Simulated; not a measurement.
# SnSi2S at 2 levels of theory: results, times and hardware

SnSi2S has 4 atoms, and is taken here with a charge of +1 and with spin multiplicity 2. A run at the r²SCAN-D4/def2-SVP level (80 basis functions) took 14 s, on 1 thread of an Arm Neoverse V2. Every run below took under a minute.

Neighbour distances: Sn–S 2.27 Å, Si–S 2.68 Å, Si–Si 2.25 Å. Single points, run with an electronic-structure code. Settings: unrestricted. Hardware for each run: 1 thread of an Arm Neoverse V2.
- r²SCAN-D4 (def2-SVP, 80 functions; no search from other starts; core potential): 14 s; energy −1190.84574 hartree
- HF (STO-3G, 54 functions): 14 s; energy −6927.42248 hartree

No ratio is drawn from the two times, since the runs differ in settings. ⟨S²⟩ of the unrestricted determinant reaches 0.93, against 0.75 for a pure spin state.

The r²SCAN-D4/def2-SVP run was launched with `dft run input.yaml --threads 1 --pin off --max-ram 2610MiB --events-out events.jsonl --progress --plain --runs-dir runs`.

Each time is the wall time of a single run on a host shared with other jobs, which makes it rough. The program was a development build of December 2026, and later builds may differ in speed. Unless noted, its times include a search for a lower state from other starts. Results belong to these settings; their convergence is not shown here.
